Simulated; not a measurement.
Na3SbF6: results and run times by method

The system is a crystal of composition Na3SbF6. A relaxation of cell and atoms at the r²SCAN level (10 atoms, 6×6×6 k mesh) finished in 73 s, on 1 thread of a virtual AMD Turin (Zen 5). Every run below took under five minutes.

Starting cell: 10 atoms, space group Fm-3m, edges of 6.229 Å, angles of 60°, 17.09 Å³ per atom. Relaxations of cell and atoms, run with an electronic-structure code. Settings: a 6×6×6 k mesh; no spin polarisation.

Method  Basis        Relaxed volume (Å³/atom)  Gap (eV)  Wall time  Hardware
PBE     PAW, 420 eV  17.16                     3.34      32 s       1 thread, Arm Neoverse V1
r²SCAN  PAW, 500 eV  16.30                     3.72      73 s       1 thread, virtual AMD Turin (Zen 5)

No cost ratio is given, since the runs differ in hardware and settings.

The r²SCAN run was launched with:
    dft run input.yaml --threads 1 --pin off --max-ram 3072MiB --backend cpu --events-out ev --progress --plain --runs-dir out

Times are wall-clock times, each measured once on a host shared with other jobs, which makes it rough. The times of the program are those of a development build of December 2026. Gaps are read on the k mesh, which can miss the band edges. The results hold for the settings shown, and need not be converged.
